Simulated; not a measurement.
# How long does CCSD(T) take for Ca3Si?

Ca3Si has 4 atoms, and is taken here as neutral and with spin multiplicity 3, which need not be its ground state. A run at the CCSD(T)/def2-TZVPP level (150 basis functions) finished in 2.4 min, on 4 threads of an Arm Neoverse V1, building on an earlier run. Every run below took under five minutes.

Neighbour distances: Ca–Ca 3.54 to 4.03 Å, Ca–Si 2.73 to 2.81 Å. Single points, computed with an electronic-structure code. Settings: unrestricted; no search from other starts; started from an earlier run. Each one ran with 4 threads of an Arm Neoverse V1.

| Method | Basis | Energy (hartree) | Correlation energy (hartree) | Wall time | Notes |
| --- | --- | --- | --- | --- | --- |
| BLYP-D4 | def2-TZVP (145 functions) | −2322.22474 | – | 6.5 s |  |
| PBE-D4 | def2-TZVP (145 functions) | −2321.40444 | – | 5.5 s |  |
| r²SCAN-D4 | def2-TZVP (145 functions) | −2322.06039 | – | 17 s |  |
| PBE0-D4 | def2-TZVP (145 functions) | −2321.55442 | – | 8.0 s |  |
| r²SCAN0-D4 | def2-TZVP (145 functions) | −2322.05064 | – | 22 s |  |
| ωB97X-V | def2-TZVP (145 functions) | −2321.84623 | – | 29 s |  |
| PBE-QIDH | def2-TZVP (145 functions) | −2321.14924 | – | 14 s | 20 frozen orbitals |
| MP2 | def2-TZVP (145 functions) | −2319.86013 | −0.70277 | 6.5 s | 20 frozen orbitals |
| RPA@PBE | def2-TZVP (145 functions) | −2320.27510 | −1.19673 | 7.5 s | 20 frozen orbitals |
| CCSD(T) | def2-TZVPP (150 functions) | −2319.96603 | −0.80862 | 2.4 min | 20 frozen orbitals |

No ratio to PBE-D4/def2-TZVP is drawn for the higher levels, because of different settings or a start from an earlier run. ⟨S²⟩ of the unrestricted determinant reaches 2.85, against 2.00 for a pure spin state. The T1 diagnostic reaches 0.066, so coupled cluster is less dependable here than usual.

The CCSD(T)/def2-TZVPP run was launched with `dft run in.yaml --threads 4 --pin off --events-out ev --progress --plain --max-ram 3916MiB`.

Each time is the wall time of a single run on a shared host, where other jobs can slow it. The program was a development build of December 2026, and later builds may differ in speed. Results belong to these settings; their convergence is not shown here.
